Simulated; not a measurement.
# How long does CCSD(T) take for C4H6NP?

C4H6NP (SMILES Cc1cpc[nH]1) has 12 atoms, and is taken here as neutral and with spin multiplicity 1. A run at the CCSD(T)/def2-SVP level (118 basis functions) finished in 9.9 s, on 2 threads of an AMD EPYC 9R14 (Zen 4). Every run below took under a minute.

Neighbour distances include: C–P 1.73 to 1.78 Å, C–N 1.37 to 1.38 Å, C–C 1.38 to 1.50 Å, N–H 1.01 Å. Single points, computed with an electronic-structure code. Each one ran with 2 threads of an AMD EPYC 9R14 (Zen 4).
- MP2 (def2-TZVPP, 281 functions; 10 frozen orbitals): 6.6 s; energy −551.23469 hartree, correlation energy −1.00837 hartree
- CCSD(T) (def2-SVP, 118 functions; 10 frozen orbitals): 9.9 s; energy −550.77832 hartree, correlation energy −0.90172 hartree

No cost ratio is given, since the runs differ in settings.

Another geometry was used too. Neighbour distances include: C–P 1.71 to 1.76 Å, C–N 1.36 Å, C–C 1.36 to 1.49 Å, N–H 1.01 Å. Single point, run with an electronic-structure code. Settings: def2-SVP (118 functions); no search from other starts. r²SCAN-D4 took 1.6 s on 2 threads of an AMD EPYC 9R14 (Zen 4). Result: energy −551.73172 hartree.

The CCSD(T)/def2-SVP run was launched with `dft run input.yaml --threads 2 --pin off --max-ram 4350MiB --events-out events.jsonl --progress --plain --runs-dir runs`.

Times are wall-clock times, each measured once on a shared host, where other jobs can slow it. The program was a development build of December 2026, and later builds may differ in speed. Unless noted, its times include a search for a lower state from other starts. The results hold for the settings shown, and need not be converged.
